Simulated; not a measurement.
# C3H5B: results and run times by method

C3H5B has 9 atoms, and is taken here as neutral and with spin multiplicity 1. A run at the CCSD(T)/def2-TZVPP level (194 basis functions) took 38 s, on 2 threads of an Intel Xeon Platinum 8259CL (Cascade Lake).

Neighbour distances: C–C 1.34 Å, B–C 1.38 to 1.51 Å, C–H 1.09 Å. Single points, run with an electronic-structure code. Settings: def2-TZVPP (194 functions). Each run used 2 threads of an Intel Xeon Platinum 8259CL (Cascade Lake).
- PBE-D4: 1.9 s; energy −141.94750 hartree
- r²SCAN-D4: 3.1 s; energy −142.05636 hartree
- B3LYP-D4: 2.5 s; energy −142.17242 hartree
- PBE0-D4: 2.4 s; energy −141.96624 hartree, HOMO–LUMO gap 4.27 eV
- ωB97M-V: 6.5 s; energy −142.07612 hartree
- CCSD(T) (4 frozen orbitals): 38 s; energy −141.81340 hartree, correlation energy −0.63612 hartree

On like hardware and at like settings, r²SCAN-D4 took about 1.6 times as long as PBE-D4, ωB97M-V about 3.3 times and CCSD(T) about 19 times.

The CCSD(T) run was launched with `dft run in.yaml --threads 2 --pin off --events-out ev --progress --plain --max-ram 4352MiB`.

Each time is the wall time of a single run on a host shared with other jobs, which makes it rough. The times of the program are those of a development build of December 2026. Unless noted, its times include a search for a lower state from other starts. Results belong to these settings; their convergence is not shown here.
